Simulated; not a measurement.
# CO3S at 2 levels of theory: results, times and hardware

CO3S (SMILES O=C=[S+]O[O-]) has 5 atoms, and is taken here as neutral and with spin multiplicity 1. A run at the r²SCAN-D4/def2-SVP level (74 basis functions) needed 3.0 s, on 1 thread of an AMD EPYC (Zen 3). Every run below took under ten seconds.

Neighbour distances: S–O 1.71 Å, C–S 1.66 Å, O–O 1.30 Å, C–O 1.17 Å. Single points, run with an electronic-structure code. Each one ran with 1 thread of an AMD EPYC (Zen 3).

| Method | Basis | Energy (hartree) | Wall time | Notes |
| --- | --- | --- | --- | --- |
| r²SCAN-D4 | def2-SVP (74 functions) | −661.26360 | 3.0 s | no search from other starts |
| HF | STO-3G (29 functions) | −651.85624 | 0.60 s |  |

No cost ratio is given, since the runs differ in settings.

The r²SCAN-D4/def2-SVP run was launched with `dft run input.yaml --threads 1 --pin off --max-ram 2610MiB --events-out events.jsonl --progress --plain --runs-dir runs`.

Each time is the wall time of a single run on a host shared with other jobs, which makes it rough. The program was a development build of December 2026, and later builds may differ in speed. Unless noted, its times include a search for a lower state from other starts. Results belong to these settings; their convergence is not shown here.
